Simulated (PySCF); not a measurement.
# What PBE and ωB97X cost for C6H7FN

C6H7FN (SMILES NC1=CCC(=[F+])C=C1) has 15 atoms, and is taken here with a charge of +1 and with spin multiplicity 1. A run at the ωB97X-D3(BJ)/def2-TZVP level (290 basis functions) finished in 51 s in PySCF, on 1 thread of an Arm Neoverse N1.

Neighbour distances include: C–F 1.29 Å, C–N 1.35 Å, C–C 1.38 to 1.47 Å, N–H 1.01 Å. Single points, run with PySCF 2.14.0 (with in-house routines). Settings: density fitting. Each one ran with 1 thread of an Arm Neoverse N1.
- PBE (def2-TZVPP, 346 functions): 1.8 min; energy −386.85189 hartree, HOMO–LUMO gap 1.26 eV
- ωB97X-D3(BJ) (def2-TZVP, 290 functions): 51 s; energy −387.43101 hartree, HOMO–LUMO gap 7.04 eV

No ratio is drawn from the two times, since the runs differ in settings.

Times are wall-clock times, each measured once on a host shared with other jobs, which makes it rough. Results belong to these settings; their convergence is not shown here.
